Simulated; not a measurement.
The cost of calculations on CH7B2Si

CH7B2Si (SMILES BBC[SiH2+]) has 11 atoms, and is taken here with a charge of +1 and with spin multiplicity 1. A run at the r²SCAN-D4/def2-SVP level (95 basis functions) took 0.76 s, on 2 threads of an Intel Xeon 6975P-C (Granite Rapids).

Neighbour distances include: Si–C 1.86 Å, B–C 1.62 Å, B–B 1.61 Å, Si–H 1.46 Å. Single points, run with an electronic-structure code. Each run used 2 threads of an Intel Xeon 6975P-C (Granite Rapids).

Method     Basis                    Energy (hartree)  HOMO–LUMO gap (eV)  Wall time  Notes
r²SCAN-D4  def2-SVP (95 functions)  −380.87858        2.50                0.76 s     no search from other starts
HF         STO-3G (31 functions)    −375.58542        –                   0.10 s

No cost ratio is given, since the runs differ in settings.

The r²SCAN-D4/def2-SVP run was launched with:
    dft run input.yaml --threads 2 --pin off --max-ram 4350MiB --events-out events.jsonl --progress --plain --runs-dir runs

Each time is the wall time of a single run on a shared host, where other jobs can slow it. The times of the program are those of a development build of December 2026. Unless noted, its times include a search for a lower state from other starts. The results hold for the settings shown, and need not be converged.
